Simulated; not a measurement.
# LiGaH2: results and run times by method

LiGaH2 has 4 atoms, and is taken here with a charge of +1 and with spin multiplicity 4, which need not be its ground state. A run at the CCSDT(Q)/6-31G level (42 basis functions) needed 2.8 s, on 1 thread of an AMD EPYC 9B14.

Neighbour distances: Li–Ga 2.34 Å, Ga–H 1.65 Å, Li–H 1.86 Å. Single points, run with an electronic-structure code. Settings: 6-31G (42 functions); unrestricted. Hardware for each run: 1 thread of an AMD EPYC 9B14.

| Method | Energy (hartree) | Correlation energy (hartree) | Wall time | Notes |
| --- | --- | --- | --- | --- |
| PBE | −1932.43566 | – | 0.90 s |  |
| revPBE | −1932.61997 | – | 0.93 s |  |
| r²SCAN | −1932.74114 | – | 1.8 s |  |
| HF | −1931.11036 | – | 0.45 s |  |
| B3LYP | −1932.81741 | – | 1.2 s |  |
| PBE0 | −1932.48820 | – | 1.1 s |  |
| ωB97M-V | −1932.63052 | – | 5.5 s |  |
| B2PLYP | −1932.32198 | – | 1.2 s | 15 frozen orbitals |
| RPA@PBE | −1931.17612 | −0.08527 | 1.1 s | 15 frozen orbitals |
| CCSD(T) | −1931.15276 | −0.04240 | 0.96 s | 15 frozen orbitals |
| CCSDT(Q) | −1931.15301 | −0.04264 | 2.8 s | 15 frozen orbitals |

No ratio to PBE is drawn for the higher levels, because of searches for a lower state. CCSDT(Q) lies 0.25 millihartree below CCSD(T).

The CCSDT(Q) run was launched with `dft run in.yaml --threads 1 --pin off --events-out ev --progress --plain --max-ram 2393MiB`.

Times are wall-clock times, each measured once on a shared host, where other jobs can slow it. The times of the program are those of a development build of December 2026. Unless noted, its times include a search for a lower state from other starts. The results hold for the settings shown, and need not be converged.
